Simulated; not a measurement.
# The cost of calculations on SnSi2H2ClF

SnSi2H2ClF (SMILES F[SiH2][Sn]#[Si]Cl) has 7 atoms, and is taken here as neutral and with spin multiplicity 1. A run at the r²SCAN-D4/def2-SVP level (104 basis functions) needed 2.7 s, on 2 threads of an Intel Xeon Platinum 8259CL (Cascade Lake). Every run below took under ten seconds.

Neighbour distances: Sn–Si 2.36 to 2.61 Å, Si–Cl 2.00 Å, Si–F 1.63 Å, Si–H 1.46 Å. Single points, computed with an electronic-structure code. Each one ran with 2 threads of an Intel Xeon Platinum 8259CL (Cascade Lake).

| Method | Basis | Energy (hartree) | HOMO–LUMO gap (eV) | Wall time | Notes |
| --- | --- | --- | --- | --- | --- |
| r²SCAN-D4 | def2-SVP (104 functions) | −1354.11499 | 1.37 | 2.7 s | no search from other starts; core potential |
| HF | STO-3G (61 functions) | −7088.22726 | – | 1.7 s |  |

No cost ratio is given, since the runs differ in settings.

The r²SCAN-D4/def2-SVP run was launched with `dft run input.yaml --threads 2 --pin off --max-ram 4350MiB --events-out events.jsonl --progress --plain --runs-dir runs`.

Each time is the wall time of a single run on a host shared with other jobs, which makes it rough. The times of the program are those of a development build of December 2026. Unless noted, its times include a search for a lower state from other starts. Results belong to these settings; their convergence is not shown here.
